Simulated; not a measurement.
# GaAlH3Cl at 2 levels of theory: results, times and hardware

GaAlH3Cl has 6 atoms, and is taken here as neutral and with spin multiplicity 1. A run at the r²SCAN-D4/def2-SVP level (83 basis functions) needed 1.8 s, on 1 thread of an Intel Xeon 6975P-C (Granite Rapids). Every run below took under ten seconds.

Neighbour distances: Ga–Cl 2.39 Å, Ga–Al 2.88 Å, Al–Cl 2.18 Å, Al–H 1.55 to 1.63 Å. Single points, run with an electronic-structure code. Hardware for each run: 1 thread of an Intel Xeon 6975P-C (Granite Rapids).

| Method | Basis | Energy (hartree) | HOMO–LUMO gap (eV) | Wall time | Notes |
| --- | --- | --- | --- | --- | --- |
| r²SCAN-D4 | def2-SVP (83 functions) | −2628.79941 | 4.33 | 1.8 s | no search from other starts |
| HF | STO-3G (39 functions) | −2596.19769 | – | 1.4 s |  |

No cost ratio is given, since the runs differ in settings.

The r²SCAN-D4/def2-SVP run was launched with `dft run input.yaml --threads 1 --pin off --max-ram 2610MiB --events-out events.jsonl --progress --plain --runs-dir runs`.

Each time is the wall time of a single run on a shared host, where other jobs can slow it. The times of the program are those of a development build of December 2026. Unless noted, its times include a search for a lower state from other starts. Results belong to these settings; their convergence is not shown here.
